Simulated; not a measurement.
# What PBE and CCSD(T) cost for Si2HOCl

Si2HOCl has 5 atoms, and is taken here as neutral and with spin multiplicity 1. A run at the CCSD(T)/def2-TZVPP level (171 basis functions) needed 24 s, on 2 threads of an Intel Xeon Platinum 8488C (Sapphire Rapids).

Neighbour distances: Si–Cl 2.14 to 2.62 Å, Si–Si 2.46 Å, Si–O 1.66 Å, O–H 0.96 Å. Single points, run with an electronic-structure code. Settings: def2-TZVPP (171 functions). Hardware for each run: 2 threads of an Intel Xeon Platinum 8488C (Sapphire Rapids).

| Method | Energy (hartree) | Correlation energy (hartree) | HOMO–LUMO gap (eV) | Wall time | Notes |
| --- | --- | --- | --- | --- | --- |
| PBE-D4 | −1114.52491 | – | – | 1.6 s |  |
| r²SCAN-D4 | −1114.94765 | – | – | 2.9 s |  |
| B3LYP-D4 | −1115.13499 | – | – | 2.0 s |  |
| PBE0-D4 | −1114.60246 | – | 2.21 | 2.0 s |  |
| ωB97M-V | −1114.99985 | – | – | 6.0 s |  |
| CCSD(T) | −1113.56020 | −0.69697 | – | 24 s | 16 frozen orbitals |

On like hardware and at like settings, r²SCAN-D4 took about 1.8 times as long as PBE-D4, ωB97M-V about 3.9 times and CCSD(T) about 15 times.

The CCSD(T) run was launched with `dft run in.yaml --threads 2 --pin off --events-out ev --progress --plain --max-ram 4352MiB`.

Times are wall-clock times, each measured once on a host shared with other jobs, which makes it rough. The times of the program are those of a development build of December 2026. Unless noted, its times include a search for a lower state from other starts. Results belong to these settings; their convergence is not shown here.
